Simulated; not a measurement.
# Si2NH5F at 2 levels of theory: results, times and hardware

Si2NH5F (SMILES N[SiH](F)[SiH2]) has 9 atoms, and is taken here as neutral and with spin multiplicity 2. A run at the r²SCAN-D4/def2-SVP level (89 basis functions) needed 1.3 s, on 2 threads of an Intel Xeon 6975P-C (Granite Rapids). Every run below took under ten seconds.

Neighbour distances include: Si–Si 2.27 Å, Si–F 1.62 Å, Si–N 1.72 Å, Si–H 1.46 to 1.47 Å. Single points, run with an electronic-structure code. Settings: unrestricted. Each one ran with 2 threads of an Intel Xeon 6975P-C (Granite Rapids).

| Method | Basis | Energy (hartree) | Wall time | Notes |
| --- | --- | --- | --- | --- |
| r²SCAN-D4 | def2-SVP (89 functions) | −736.18400 | 1.3 s | no search from other starts |
| HF | STO-3G (33 functions) | −725.87196 | 0.14 s |  |

No ratio is drawn from the two times, since the runs differ in settings.

The r²SCAN-D4/def2-SVP run was launched with `dft run input.yaml --threads 2 --pin off --max-ram 4350MiB --events-out events.jsonl --progress --plain --runs-dir runs`.

Times are wall-clock times, each measured once on a host shared with other jobs, which makes it rough. The times of the program are those of a development build of December 2026. Unless noted, its times include a search for a lower state from other starts. Results belong to these settings; their convergence is not shown here.
